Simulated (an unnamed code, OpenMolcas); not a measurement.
# The cost of calculations on H2SO4

H2SO4 has 7 atoms, and is taken here with a charge of −1 and with spin multiplicity 2. A run at the PBE0/def2-TZVPD level (224 basis functions) finished in 14 s in the unnamed code, on 1 thread of an Arm Neoverse V1.

Neighbour distances: S–O 1.41 to 1.58 Å, O–H 0.96 Å. Single point, run with OpenMolcas 26.06. Settings: def2-TZVPP (194 functions); unrestricted; RICD fitting; TPSSh. Result: energy −700.38501 hartree.

The highest filled level lies above zero in at least one run, where the extra charge is then held only by the finite basis.

Another geometry was used too. Neighbour distances: S–O 1.46 to 1.65 Å, O–H 0.98 Å. Single point, computed with the unnamed code. Settings: def2-TZVPD (224 functions); unrestricted; no search from other starts. PBE0 took 14 s on 1 thread of an Arm Neoverse V1. Result: energy −699.96921 hartree.

The PBE0/def2-TZVPD run was launched with `dft run input.yaml --threads 1 --pin off --max-ram 2610MiB --events-out events.jsonl --progress --plain --runs-dir runs`.

Times are wall-clock times, each measured once on a shared host, where other jobs can slow it. The unnamed code was a development build of December 2026, and later builds may differ in speed. The results hold for the settings shown, and need not be converged.
